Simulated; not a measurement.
# B2 at 13 levels of theory: results, times and hardware

B2 has 2 atoms, and is taken here as neutral and with spin multiplicity 5, which need not be its ground state. A run at the CCSDTQ/aug-cc-pVDZ level (46 basis functions) took 8.0 s, on one NVIDIA H100 GPU and 2 threads of an AMD EPYC 7R13 (Zen 3). Every run below took under a minute.

Neighbour distances: B–B 1.62 Å. Single points, run with an electronic-structure code. Settings: unrestricted.

| Method | Basis | Energy (hartree) | Correlation energy (hartree) | Wall time | Hardware | Notes |
| --- | --- | --- | --- | --- | --- | --- |
| PBE | aug-cc-pVTZ (92 functions) | −49.34230 | – | 4.1 s | 1 × NVIDIA H100 + 2 threads, AMD EPYC 7R13 (Zen 3) |  |
| r²SCAN | aug-cc-pVTZ (92 functions) | −49.40387 | – | 4.1 s | 1 × NVIDIA H100 + 2 threads, AMD EPYC 7R13 (Zen 3) |  |
| HF | aug-cc-pVTZ (92 functions) | −49.16431 | – | 0.60 s | 1 thread, AMD EPYC 7R13 (Zen 3) |  |
| B3LYP | aug-cc-pVTZ (92 functions) | −49.42408 | – | 4.1 s | 1 × NVIDIA H100 + 2 threads, AMD EPYC 7R13 (Zen 3) |  |
| PBE0 | aug-cc-pVTZ (92 functions) | −49.35350 | – | 5.5 s | 1 × NVIDIA H100 + 2 threads, AMD EPYC 7R13 (Zen 3) |  |
| ωB97M-V | aug-cc-pVTZ (92 functions) | −49.39532 | – | 8.0 s | 1 × NVIDIA H100 + 2 threads, AMD EPYC 7R13 (Zen 3) |  |
| B2PLYP | aug-cc-pVTZ (92 functions) | −49.36643 | – | 3.8 s | 1 × NVIDIA H100 + 2 threads, AMD EPYC 7R13 (Zen 3) | 2 frozen orbitals |
| RPA@PBE | aug-cc-pVTZ (92 functions) | −49.38440 | −0.23092 | 4.3 s | 1 × NVIDIA H100 + 2 threads, AMD EPYC 7R13 (Zen 3) | 2 frozen orbitals |
| CCSD(T) | aug-cc-pVTZ (92 functions) | −49.28713 | −0.12282 | 14 s | 1 × NVIDIA H100 + 2 threads, AMD EPYC 7R13 (Zen 3) | 2 frozen orbitals |
| CCSDT(Q) | aug-cc-pVTZ (92 functions) | −49.28866 | −0.12435 | 12 s | 1 × NVIDIA H100 + 2 threads, AMD EPYC 7R13 (Zen 3) | 2 frozen orbitals |
| CCSDTQ | aug-cc-pVDZ (46 functions) | −49.26602 | −0.10735 | 8.0 s | 1 × NVIDIA H100 + 2 threads, AMD EPYC 7R13 (Zen 3) | 2 frozen orbitals |

No ratio to PBE/aug-cc-pVTZ is drawn for the higher levels, because of different settings or searches for a lower state. CCSDT(Q)/aug-cc-pVTZ lies 1.53 millihartree below CCSD(T)/aug-cc-pVTZ.

Another geometry was used too. Neighbour distances: B–B 1.56 Å. The geometry need not be a minimum. Single points, computed with an electronic-structure code.

| Method | Basis | Energy (hartree) | Wall time | Hardware | Notes |
| --- | --- | --- | --- | --- | --- |
| PBE | cc-pVTZ (60 functions) | −49.34545 | 1.5 s | 1 thread, Intel Xeon at 2.5 GHz | unrestricted |
| FIC-NEVPT4(SD)(6,8) | cc-pVDZ (28 functions) | −49.26369 | 1.5 s | 1 thread, Intel Xeon Platinum 8375C (Ice Lake) | frozen core; restricted open-shell; density fitting |
| full CI | cc-pVDZ (28 functions) | −49.26519 | 27 s | 1 thread, Intel Xeon Platinum 8375C (Ice Lake) | 2 frozen orbitals; restricted open-shell |
| full CI | cc-pVDZ (28 functions) | −49.26519 | 18 s | 1 × NVIDIA H100 + 1 thread, AMD EPYC 7R13 (Zen 3) | 2 frozen orbitals; restricted open-shell |

No ratio to PBE/cc-pVTZ is drawn for FIC-NEVPT4(SD)(6,8)/cc-pVDZ, full CI/cc-pVDZ (CPU) or full CI/cc-pVDZ (GPU), since the runs differ in hardware and settings.

The CCSDTQ/aug-cc-pVDZ run was launched with `dft run in.yaml --threads 2 --pin off --events-out ev --progress --plain --max-ram 49920MiB --backend cuda --devices 0, --max-vram 37GiB`.

Times are wall-clock times, each measured once on a shared host, where other jobs can slow it. Other jobs may have used the GPU too. The times of the program are those of a development build of December 2026. Unless noted, its times include a search for a lower state from other starts. Results belong to these settings; their convergence is not shown here.
